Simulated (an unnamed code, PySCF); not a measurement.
Timings for TaH3O4: PBE, CCSD(T) and more

TaH3O4 (SMILES [O]=[Ta]([OH])([OH])[OH]) has 8 atoms, and is taken here as neutral and with spin multiplicity 1. A run at the CCSD(T)/def2-TZVPP level (222 basis functions) finished in 2.6 min in the unnamed code, on 4 threads of an Arm Neoverse V2.

Neighbour distances: Ta–O 1.72 to 1.91 Å, O–H 0.96 Å. Single points, computed with the unnamed code. Settings: core potential. Each one ran with 4 threads of an Arm Neoverse V2.

Method        Basis                       Energy (hartree)  Correlation energy (hartree)  HOMO–LUMO gap (eV)  Dipole (D)  Wall time  Notes
LDA           def2-TZVPP (222 functions)  −357.86478        –                             5.67                –           0.95 s
BLYP-D4       def2-TZVPP (222 functions)  −360.07705        –                             5.48                –           1.6 s
B97M-V        def2-TZVPP (222 functions)  −360.01910        –                             6.10                –           7.0 s
r²SCAN-D4     def2-TZVPP (222 functions)  −360.00323        –                             6.30                6.60        3.4 s      also forces
CAM-B3LYP-D4  def2-TZVPP (222 functions)  −359.97625        –                             10.05               –           2.2 s
HSE06-D4      def2-TZVPP (222 functions)  −359.76358        –                             7.18                –           2.1 s
PBE0-D4       def2-TZVPP (222 functions)  −359.77783        –                             7.94                –           1.9 s
B2PLYP        def2-TZVPP (222 functions)  −359.81843        –                             –                   –           3.8 s      4 frozen orbitals
MP2           def2-QZVPP (399 functions)  −359.48527        −1.50741                      –                   –           10 s       4 frozen orbitals
RPA@PBE       def2-TZVPP (222 functions)  −359.88822        −2.01230                      –                   –           4.5 s      4 frozen orbitals
CCSD(T)       def2-TZVPP (222 functions)  −359.37168        −1.40890                      –                   –           2.6 min    4 frozen orbitals

With matching settings and hardware, B2PLYP/def2-TZVPP took about 2.5 times as long as BLYP-D4/def2-TZVPP, RPA@PBE/def2-TZVPP about 2.9 times and CCSD(T)/def2-TZVPP about 100 times. No ratio to BLYP-D4/def2-TZVPP is drawn for r²SCAN-D4/def2-TZVPP or MP2/def2-QZVPP, since the runs differ in settings.

Another geometry was used too. Neighbour distances: Ta–O 1.75 to 1.93 Å, O–H 0.97 Å. Single points with forces, computed with PySCF 2.14.0. Settings: Ta def2-SVP with ECP60, O def2-SVP, H def2-SVP (103 functions); density fitting; started from an earlier run. Each one ran with 2 threads of an Arm Neoverse V1.

Method  Energy (hartree)  HOMO–LUMO gap (eV)  Dipole (D)
PBE     −359.45849        6.41                0.07
HF      −357.55897        15.26               0.33
B3LYP   −359.74560        8.34                0.09

No ratio to PBE is drawn for B3LYP, because of a start from an earlier run.

The CCSD(T)/def2-TZVPP run was launched with:
    dft run in.yaml --threads 4 --pin off --events-out ev --progress --plain --max-ram 10444MiB

Times are wall-clock times, each measured once on a shared host, where other jobs can slow it. The unnamed code was a development build of December 2026, and later builds may differ in speed. Unless noted, its times include a search for a lower state from other starts. Results belong to these settings; their convergence is not shown here.
